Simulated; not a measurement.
# The cost of calculations on CH9AlSSi2

CH9AlSSi2 has 14 atoms, and is taken here as neutral and with spin multiplicity 1. A run at the CCSD(T)/def2-TZVPP level (325 basis functions) finished in 20 min, on 4 threads of an Arm Neoverse V1.

Neighbour distances include: Si–S 2.16 Å, Al–S 2.52 Å, Al–Si 2.46 Å, C–S 1.84 Å. Single points, run with an electronic-structure code. Hardware for each run: 4 threads of an Arm Neoverse V1.

| Method | Basis | Energy (hartree) | Correlation energy (hartree) | HOMO–LUMO gap (eV) | Dipole (D) | Wall time | Notes |
| --- | --- | --- | --- | --- | --- | --- | --- |
| PBE-D4 | def2-TZVPP (325 functions) | −1262.52173 | – | 4.08 | 3.18 | 4.8 s | also forces |
| r²SCAN-D4 | def2-TZVPP (325 functions) | −1263.05494 | – | 4.56 | 3.26 | 10 s | also forces |
| B3LYP-D4 | def2-TZVPP (325 functions) | −1263.29950 | – | 5.62 | 3.16 | 11 s | also forces |
| PBE0-D4 | def2-TZVPP (325 functions) | −1262.64829 | – | 5.96 | – | 7.5 s |  |
| ωB97X-V | def2-TZVPP (325 functions) | −1262.98782 | – | 10.19 | – | 16 s |  |
| B2PLYP | def2-TZVPP (325 functions) | −1262.65066 | – | – | – | 12 s | 21 frozen orbitals |
| MP2 | def2-QZVPP (607 functions) | −1261.26695 | −0.74606 | – | – | 46 s | 21 frozen orbitals |
| CCSD(T) | def2-TZVPP (325 functions) | −1261.28891 | −0.80598 | – | – | 20 min | 21 frozen orbitals |

With matching settings and hardware, r²SCAN-D4/def2-TZVPP took about 2.1 times as long as PBE-D4/def2-TZVPP, and B3LYP-D4/def2-TZVPP about 2.3 times. No ratio to PBE-D4/def2-TZVPP is drawn for the other higher levels, since the runs differ in settings.

The CCSD(T)/def2-TZVPP run was launched with `dft run in.yaml --threads 4 --pin off --events-out ev --progress --plain --max-ram 10444MiB`.

Each time is the wall time of a single run on a host shared with other jobs, which makes it rough. The program was a development build of December 2026, and later builds may differ in speed. Unless noted, its times include a search for a lower state from other starts. Results belong to these settings; their convergence is not shown here.
